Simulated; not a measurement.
Si2H3OCl2F at 11 levels of theory: results, times and hardware

Si2H3OCl2F (SMILES O[SiH](Cl)[SiH](F)Cl) has 9 atoms, and is taken here as neutral and with spin multiplicity 1. A run at the CCSD(T)/def2-TZVPP level (272 basis functions) needed 4.7 min, on 4 threads of an Arm Neoverse V2. Every run below took under five minutes.

Neighbour distances include: Si–Cl 2.05 Å, Si–Si 2.35 Å, Si–F 1.59 Å, Si–O 1.64 Å. Single points, computed with an electronic-structure code. Each run used 4 threads of an Arm Neoverse V2.

Method     Basis                       Energy (hartree)  Correlation energy (hartree)  HOMO–LUMO gap (eV)  Dipole (D)  Wall time  Notes
BLYP-D4    def2-TZVPP (272 functions)  −1676.59435       –                             5.15                –           2.5 s
revPBE-D4  def2-TZVPP (272 functions)  −1676.27540       –                             5.14                –           2.5 s
B97M-V     def2-TZVPP (272 functions)  −1676.16356       –                             5.61                –           12 s
r²SCAN-D4  def2-TZVPP (272 functions)  −1676.42399       –                             5.65                1.47        6.5 s      also forces
HSE06-D4   def2-TZVPP (272 functions)  −1675.85967       –                             6.40                –           4.9 s
LC-ωPBE    def2-TZVPP (272 functions)  −1676.07557       –                             11.97               –           3.4 s
PBE0-D4    def2-TZVPP (272 functions)  −1675.89581       –                             7.17                –           4.8 s
PBE-QIDH   def2-TZVPP (272 functions)  −1675.53325       –                             –                   –           7.5 s      22 frozen orbitals
MP2        def2-QZVPP (484 functions)  −1674.52470       −1.20005                      –                   –           24 s       22 frozen orbitals
RPA@PBE    def2-TZVPP (272 functions)  −1674.95473       −1.76627                      –                   –           6.5 s      22 frozen orbitals
CCSD(T)    def2-TZVPP (272 functions)  −1674.46423       −1.19201                      –                   –           4.7 min    22 frozen orbitals

On like hardware and at like settings, PBE-QIDH/def2-TZVPP took about 3.0 times as long as BLYP-D4/def2-TZVPP, RPA@PBE/def2-TZVPP about 2.6 times and CCSD(T)/def2-TZVPP about 110 times. No ratio to BLYP-D4/def2-TZVPP is drawn for r²SCAN-D4/def2-TZVPP or MP2/def2-QZVPP, since the runs differ in settings.

The CCSD(T)/def2-TZVPP run was launched with:
    dft run in.yaml --threads 4 --pin off --events-out ev --progress --plain --max-ram 10444MiB

Each time is the wall time of a single run on a shared host, where other jobs can slow it. The program was a development build of December 2026, and later builds may differ in speed. Unless noted, its times include a search for a lower state from other starts. Results belong to these settings; their convergence is not shown here.
